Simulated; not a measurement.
BeAl35N35: results and run times by method

The system is a supercell of composition BeAl35N35 with a charge of −1 per cell. A run at the HSE06 level (71 atoms, 1×1×1 shifted k mesh) finished in 4.0 min, on 8 threads of an Arm Neoverse V1, building on an earlier run. Every run below took under five minutes.

Cell: 71 atoms, edges of 9.389, 9.389 and 10.035 Å, angles of 90°, 90° and 120°, 10.79 Å³ per atom. Single points with forces, computed with an electronic-structure code. Settings: a 1×1×1 shifted k mesh; spin-polarised; total moment held. Each run used 8 threads of an Arm Neoverse V1.

Method  Basis                         Gap (eV)  Largest force (eV/Å)  Net moment (μB)  Wall time  Notes
PBE     PAW (an earlier set), 420 eV  0.77      0.028                 1.00             9.4 s      started from an earlier run
r²SCAN  PAW (an earlier set), 500 eV  1.25      0.189                 1.00             34 s
HSE06   PAW (an earlier set), 420 eV  1.55      0.241                 1.00             4.0 min    started from an earlier run; also populations, field gradients and analysis of states

No ratio to PBE is drawn for r²SCAN or HSE06, since the runs differ in settings. The gap is 0.78 eV wider with HSE06 than with PBE.

The HSE06 run was launched with:
    dft run input.yaml --threads 8 --pin off --max-ram 19783MiB --backend cpu --events-out ev --progress --plain --runs-dir out

Each time is the wall time of a single run on a shared host, where other jobs can slow it. The program was a development build of December 2026, and later builds may differ in speed. With spin, its times can include a search for a lower state. Gaps lie between the cell's highest filled and lowest empty level on the k mesh. The 1×1×1 mesh is coarse, and a denser one would cost more. Results belong to these settings; their convergence is not shown here.
